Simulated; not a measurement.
C4H11BN2: results and run times by method

C4H11BN2 (SMILES CC1=[N+](C)[BH2-]N1C) has 18 atoms, and is taken here as neutral and with spin multiplicity 1. A run at the CCSD(T)/def2-SVP level (153 basis functions) took 39 s, on 4 threads of an Arm Neoverse V2. Every run below took under a minute.

Neighbour distances include: C–N 1.32 to 1.43 Å, C–C 1.48 Å, B–N 1.58 Å, C–H 1.09 to 1.10 Å. Single points, computed with an electronic-structure code. Hardware for each run: 4 threads of an Arm Neoverse V2.

Method     Basis                       Energy (hartree)  Correlation energy (hartree)  HOMO–LUMO gap (eV)  Dipole (D)  Wall time  Notes
BLYP-D4    def2-TZVPP (371 functions)  −293.41309        –                             4.39                –           4.2 s
revPBE-D4  def2-TZVPP (371 functions)  −293.48014        –                             4.43                –           4.1 s
B97M-V     def2-TZVPP (371 functions)  −293.51962        –                             4.93                –           18 s
r²SCAN-D4  def2-TZVPP (371 functions)  −293.34845        –                             4.82                3.94        9.5 s      also forces
HSE06-D4   def2-TZVPP (371 functions)  −293.16009        –                             5.78                –           7.0 s
PBE0-D4    def2-TZVPP (371 functions)  −293.17825        –                             6.56                –           6.5 s
ωB97X-V    def2-TZVPP (371 functions)  −293.43882        –                             11.04               –           15 s
B2PLYP     def2-TZVPP (371 functions)  −293.25684        –                             –                   –           14 s       7 frozen orbitals
MP2        def2-TZVPP (371 functions)  −292.77909        −1.20975                      –                   –           10 s       7 frozen orbitals
RPA@PBE    def2-TZVPP (371 functions)  −293.48836        −1.99283                      –                   –           15 s       7 frozen orbitals
CCSD(T)    def2-SVP (153 functions)    −292.34518        −1.09615                      –                   –           39 s       7 frozen orbitals

At the same numerical settings on the same kind of machine, B2PLYP/def2-TZVPP took about 3.2 times as long as BLYP-D4/def2-TZVPP, MP2/def2-TZVPP about 2.4 times and RPA@PBE/def2-TZVPP about 3.5 times. No ratio to BLYP-D4/def2-TZVPP is drawn for r²SCAN-D4/def2-TZVPP or CCSD(T)/def2-SVP, since the runs differ in settings.

The CCSD(T)/def2-SVP run was launched with:
    dft run in.yaml --threads 4 --pin off --events-out ev --progress --plain --max-ram 11315MiB

Times are wall-clock times, each measured once on a host shared with other jobs, which makes it rough. The times of the program are those of a development build of December 2026. Unless noted, its times include a search for a lower state from other starts. Results belong to these settings; their convergence is not shown here.
